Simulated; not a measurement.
# Timings for C5H3N3O3Si: PBE and PBE0

C5H3N3O3Si has 15 atoms, and is taken here with a charge of +1 and with spin multiplicity 2. A run at the PBE0-D4/def2-TZVP level (396 basis functions) finished in 17 s, on one NVIDIA H100 GPU and 2 threads of an AMD EPYC 7R13 (Zen 3).

Neighbour distances include: Si–N 1.72 Å, Si–C 1.85 Å, C–O 1.18 Å, C–N 1.21 Å. Single points, computed with an electronic-structure code. Settings: def2-TZVP (396 functions); unrestricted; no search from other starts. Each run used one NVIDIA H100 GPU and 2 threads of an AMD EPYC 7R13 (Zen 3).
- PBE-D4 (started from an earlier run): 4.7 s; energy −871.01899 hartree
- PBE0-D4: 17 s; energy −871.00380 hartree

No cost ratio is given, since the runs differ in settings.

The PBE0-D4 run was launched with `dft run in.yaml --threads 2 --pin off --events-out ev --progress --plain --max-ram 32768MiB --backend cuda --devices 0, --max-vram 18GiB`.

Times are wall-clock times, each measured once on a shared host, where other jobs can slow it. Other jobs may have used the GPU too. The program was a development build of December 2026, and later builds may differ in speed. The results hold for the settings shown, and need not be converged.
